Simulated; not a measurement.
# Timings for GeTe2: PBE, CCSD(T) and more

GeTe2 has 3 atoms, and is taken here as neutral and with spin multiplicity 1. A run at the CCSD(T)/def2-TZVPP level (148 basis functions) took 8.5 s, on 4 threads of an Arm Neoverse V1, building on an earlier run. Every run below took under ten seconds.

Neighbour distances: Ge–Te 2.33 Å. Single points, run with an electronic-structure code. Settings: no search from other starts; core potential; started from an earlier run. Hardware for each run: 4 threads of an Arm Neoverse V1.

| Method | Basis | Energy (hartree) | Correlation energy (hartree) | HOMO–LUMO gap (eV) | Wall time | Notes |
| --- | --- | --- | --- | --- | --- | --- |
| PBE-D4 | def2-TZVP (148 functions) | −2612.80891 | – | 2.64 | 1.5 s | also forces |
| B97M-V | def2-TZVP (148 functions) | −2612.70331 | – | 3.09 | 6.0 s |  |
| r²SCAN-D4 | def2-TZVP (148 functions) | −2613.32673 | – | 3.02 | 3.1 s |  |
| PBE0-D4 | def2-TZVP (148 functions) | −2612.88751 | – | 4.28 | 2.9 s |  |
| PBE-QIDH | def2-TZVP (148 functions) | −2612.22468 | – | – | 4.0 s | 17 frozen orbitals |
| CCSD(T) | def2-TZVPP (148 functions) | −2610.55985 | −1.12414 | – | 8.5 s | 17 frozen orbitals |

No ratio to PBE-D4/def2-TZVP is drawn for the higher levels, since the runs differ in settings.

The CCSD(T)/def2-TZVPP run was launched with `dft run in.yaml --threads 4 --pin off --events-out ev --progress --plain --max-ram 3916MiB`.

Times are wall-clock times, each measured once on a shared host, where other jobs can slow it. The program was a development build of December 2026, and later builds may differ in speed. Results belong to these settings; their convergence is not shown here.
